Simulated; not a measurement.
C3H3Zn at 3 levels of theory: results, times and hardware

C3H3Zn has 7 atoms, and is taken here with a charge of +1 and with spin multiplicity 1. A run at the CCSD(T)/def2-TZVP level (159 basis functions) needed 1.7 min, on 2 threads of an Intel Xeon at 2.5 GHz (Skylake/Cascade Lake).

Neighbour distances: Zn–C 2.13 Å, C–C 1.21 to 1.39 Å, C–H 1.06 to 1.09 Å. Single points, run with an electronic-structure code. Hardware for each run: 2 threads of an Intel Xeon at 2.5 GHz (Skylake/Cascade Lake).

Method     Basis                    Energy (hartree)  HOMO–LUMO gap (eV)  Wall time  Notes
r²SCAN-D4  def2-SVP (88 functions)  −1894.70720       2.08                2.7 s      no search from other starts
HF         STO-3G (36 functions)    −1870.96189       –                   1.7 s

No ratio is drawn from the two times, since the runs differ in settings.

Another geometry was used too. Neighbour distances: Zn–C 2.05 Å, C–C 1.22 to 1.41 Å, C–H 1.08 to 1.10 Å. Single point, run with an electronic-structure code. Settings: def2-TZVP (159 functions). CCSD(T) (8 frozen orbitals) took 1.7 min on 2 threads of an Intel Xeon at 2.5 GHz (Skylake/Cascade Lake). Result: energy −1893.92476 hartree, correlation energy −1.08653 hartree.

The CCSD(T)/def2-TZVP run was launched with:
    dft run input.yaml --threads 2 --pin off --max-ram 4350MiB --events-out events.jsonl --progress --plain --runs-dir runs

Each time is the wall time of a single run on a shared host, where other jobs can slow it. The program was a development build of December 2026, and later builds may differ in speed. Unless noted, its times include a search for a lower state from other starts. The results hold for the settings shown, and need not be converged.
